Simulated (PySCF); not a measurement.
# C10H12O3: results and run times by method

C10H12O3 (SMILES CC(C)OC(=O)c1ccccc1O) has 25 atoms, and is taken here as neutral and with spin multiplicity 1. An NMR calculation at the B3LYP/pcSseg-1 level (281 basis functions) took 99 s in PySCF, on 1 thread of an Intel Xeon Platinum 8259CL (Cascade Lake). Every run below took under five minutes.

Neighbour distances: C–O 1.22 to 1.44 Å, C–C 1.38 to 1.52 Å, O–H 0.98 Å, C–H 1.08 to 1.10 Å. NMR calculations, run with PySCF 2.14.0 (with in-house routines). Settings: pcSseg-1 (281 functions); density fitting. Each one ran with 1 thread of an Intel Xeon Platinum 8259CL (Cascade Lake).
- PBE: 2.9 min; mean C shielding 73.8 ppm, mean H shielding 27.03 ppm, HOMO–LUMO gap 3.40 eV
- B3LYP: 99 s; mean C shielding 70.5 ppm, mean H shielding 27.21 ppm, HOMO–LUMO gap 4.88 eV
- PBE0 (also fields on a grid): 2.3 min; mean C shielding 76.4 ppm, mean H shielding 27.05 ppm, HOMO–LUMO gap 5.27 eV

On like hardware and at like settings, B3LYP took about 0.57 times as long as PBE. A ratio under one can come from fewer iterations or a quieter host. No ratio to PBE is drawn for PBE0, since the runs differ in settings.

Times are wall-clock times, each measured once on a host shared with other jobs, which makes it rough. Results belong to these settings; their convergence is not shown here.
